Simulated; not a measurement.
# What PBE and B2PLYP cost for CKN

CKN has 3 atoms, and is taken here as neutral and with spin multiplicity 1. A geometry optimisation at the B2PLYP/def2-TZVPP level (95 basis functions) finished in 45 s, on 2 threads of an Intel Xeon at 2.5 GHz (Skylake/Cascade Lake). Every run below took under a minute.

Neighbour distances at the start: K–N 2.55 Å, K–C 2.73 Å, C–N 1.17 Å. Geometry optimisations, run with an electronic-structure code. Settings: def2-TZVPP (95 functions). Each run used 2 threads of an Intel Xeon at 2.5 GHz (Skylake/Cascade Lake).
- PBE-D4: 16 s; energy −692.49149 hartree, dipole 9.97 D
- r²SCAN-D4: 19 s; energy −692.73286 hartree, dipole 10.28 D
- B3LYP-D4: 24 s; energy −692.84028 hartree, dipole 10.27 D
- B2PLYP (7 frozen orbitals): 45 s; energy −692.60722 hartree

No ratio to PBE-D4 is drawn for r²SCAN-D4, B3LYP-D4 or B2PLYP, because of possibly different numbers of steps.

The B2PLYP run was launched with `dft run input.yaml --threads 2 --pin off --max-ram 5120MiB --backend cpu --events-out ev --progress --plain --runs-dir out`.

Each time is the wall time of a single run on a shared host, where other jobs can slow it. The times of the program are those of a development build of December 2026. Unless noted, its times include a search for a lower state from other starts. The results hold for the settings shown, and need not be converged.
